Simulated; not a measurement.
# Os2O4: results and run times by method

Os2O4 has 6 atoms, and is taken here with a charge of +1 and with spin multiplicity 2. A run at the MP2/def2-TZVP level (204 basis functions) took 8.5 s, on 4 threads of an Arm Neoverse V2, building on an earlier run. Every run below took under a minute.

Neighbour distances: Os–Os 2.53 Å, Os–O 1.68 to 1.98 Å. Single points, computed with an electronic-structure code. Settings: def2-TZVP (204 functions); unrestricted; no search from other starts; core potential; started from an earlier run. Hardware for each run: 4 threads of an Arm Neoverse V2.

| Method | Energy (hartree) | Correlation energy (hartree) | Wall time | Notes |
| --- | --- | --- | --- | --- |
| PBE-D4 | −481.98140 | – | 4.3 s | also forces |
| B97M-V | −482.00909 | – | 16 s |  |
| r²SCAN-D4 | −482.09558 | – | 9.5 s |  |
| LC-ωPBE | −481.89910 | – | 13 s |  |
| PBE0-D4 | −481.76071 | – | 10 s |  |
| PBE-QIDH | −481.38457 | – | 15 s | 4 frozen orbitals |
| MP2 | −480.66342 | −1.78079 | 8.5 s | 4 frozen orbitals |

No ratio to PBE-D4 is drawn for the higher levels, since the runs differ in settings. ⟨S²⟩ of the unrestricted determinant reaches 2.66, against 0.75 for a pure spin state.

The MP2 run was launched with `dft run in.yaml --threads 4 --pin off --events-out ev --progress --plain --max-ram 4787MiB`.

Times are wall-clock times, each measured once on a shared host, where other jobs can slow it. The program was a development build of December 2026, and later builds may differ in speed. The results hold for the settings shown, and need not be converged.
